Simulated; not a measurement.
# What PBE and r²SCAN cost for Be12Co

The system is a crystal of composition Be12Co. A run at the r²SCAN level (13 atoms, 9×9×9 k mesh) took 3.3 min, on 1 thread of an Intel Xeon Platinum 8259CL (Cascade Lake). Every run below took under five minutes.

Cell: 13 atoms, space group I4/mmm, edges of 5.457 Å, angles of 98°, 98° and 136.1°, 8.04 Å³ per atom. Single points with forces, stress and populations, run with an electronic-structure code. Settings: spin-polarised. Hardware for each run: 1 thread of an Intel Xeon Platinum 8259CL (Cascade Lake).

| Method | Basis | k mesh | Gap (eV) | Pressure (GPa) | Largest force (eV/Å) | Wall time | Notes |
| --- | --- | --- | --- | --- | --- | --- | --- |
| PBE | PAW, 420 eV | 6×6×6 | none | 0.0 | 0.033 | 32 s |  |
| r²SCAN | PAW, 500 eV | 9×9×9 | none | −0.7 | 0.054 | 3.3 min | also fields on a grid and field gradients |

No ratio is drawn from the two times, since the runs differ in settings.

The r²SCAN run was launched with `dft run input.yaml --threads 1 --pin off --max-ram 2560MiB --backend cpu --events-out ev --progress --plain --runs-dir out`.

Times are wall-clock times, each measured once on a host shared with other jobs, which makes it rough. The program was a development build of December 2026, and later builds may differ in speed. With spin, its times can include a search for a lower state. Some runs may not have reached the lowest state. Results belong to these settings; their convergence is not shown here.
